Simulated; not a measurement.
Timings for C24H18O8S4: PBE, RPA@PBE and more

C24H18O8S4 (SMILES c1sc(-c2sc(-c3sc(-c4scc5c4OCCO5)c4c3OCCO4)c3c2OCCO3)c2c1OCCO2) has 54 atoms, and is taken here as neutral and with spin multiplicity 1. A run at the RPA@PBE/def2-SVP level (610 basis functions) needed 15 s, on one NVIDIA H100 GPU and 2 threads of an AMD EPYC 7R13 (Zen 3), building on an earlier run. Every run below took under a minute.

Neighbour distances: C–S 1.73 to 1.76 Å, C–O 1.36 to 1.43 Å, C–C 1.38 to 1.52 Å, C–H 1.09 to 1.12 Å. Single points, run with an electronic-structure code. Settings: no search from other starts. Hardware for each run: one NVIDIA H100 GPU and 2 threads of an AMD EPYC 7R13 (Zen 3).

Method     Basis                     Energy (hartree)  Correlation energy (hartree)  HOMO–LUMO gap (eV)  Dipole (D)  Wall time  Notes
BLYP-D4    def2-SVP (610 functions)  −3117.90979       –                             1.95                –           13 s       density fitting; started from an earlier run
PBE-D4     def2-SVP (610 functions)  −3115.90827       –                             1.96                0.16        17 s       density fitting; started from an earlier run; also forces
r²SCAN-D4  def2-SVP (610 functions)  −3117.34468       –                             2.11                –           12 s       density fitting; started from an earlier run
HF         6-31G (376 functions)     −3107.21287       –                             7.86                –           10 s
B3LYP-D4   6-31G (376 functions)     −3119.29652       –                             3.04                –           9.0 s
LC-ωPBE    def2-SVP (610 functions)  −3116.75606       –                             7.22                –           16 s       density fitting; started from an earlier run
PBE0-D4    def2-SVP (610 functions)  −3116.06859       –                             3.34                0.16        13 s       density fitting; started from an earlier run; also forces
B2PLYP     def2-SVP (610 functions)  −3116.13974       –                             –                   –           14 s       52 frozen orbitals; density fitting; started from an earlier run
MP2        def2-SVP (610 functions)  −3111.61458       −5.13319                      –                   –           17 s       52 frozen orbitals; started from an earlier run
RPA@PBE    def2-SVP (610 functions)  −3113.98530       −7.82195                      –                   –           15 s       52 frozen orbitals; started from an earlier run

No ratio to PBE-D4/def2-SVP is drawn for the higher levels, because of different settings or a start from an earlier run.

The RPA@PBE/def2-SVP run was launched with:
    dft run in.yaml --threads 2 --pin off --events-out ev --progress --plain --max-ram 32768MiB --backend cuda --devices 0, --max-vram 18GiB

Times are wall-clock times, each measured once on a shared host, where other jobs can slow it. Other jobs may have used the GPU too. The times of the program are those of a development build of December 2026. Results belong to these settings; their convergence is not shown here.
